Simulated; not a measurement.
Timings for CH6Al2FNS: PBE and r²SCAN

CH6Al2FNS (SMILES NC[S][Al]([F])[AlH2]) has 12 atoms, and is taken here as neutral and with spin multiplicity 1. A geometry optimisation at the r²SCAN-D4/def2-SVP level (126 basis functions) needed 72 s, on 2 threads of an AMD EPYC 9R45 (Zen 5). Every run below took under five minutes.

Neighbour distances at the start include: Al–S 2.18 Å, Al–Al 2.53 Å, C–S 1.85 Å, Al–F 1.81 Å. Geometry optimisations, run with an electronic-structure code.

Method     Basis                     Energy (hartree)  Dipole (D)  Wall time  Hardware                                       Notes
PBE        STO-3G (48 functions)     −1065.86351       2.93        97 s       1 thread, Intel Xeon 6975P-C (Granite Rapids)  unrestricted
r²SCAN-D4  def2-SVP (126 functions)  −1078.84114       3.00        72 s       2 threads, AMD EPYC 9R45 (Zen 5)

No ratio is drawn from the two times, since the runs differ in hardware and settings.

The r²SCAN-D4/def2-SVP run was launched with:
    dft run input.yaml --threads 2 --pin off --max-ram 3072MiB --backend cpu --events-out ev --progress --plain --runs-dir out

Times are wall-clock times, each measured once on a shared host, where other jobs can slow it. The program was a development build of December 2026, and later builds may differ in speed. Unless noted, its times include a search for a lower state from other starts. The results hold for the settings shown, and need not be converged.
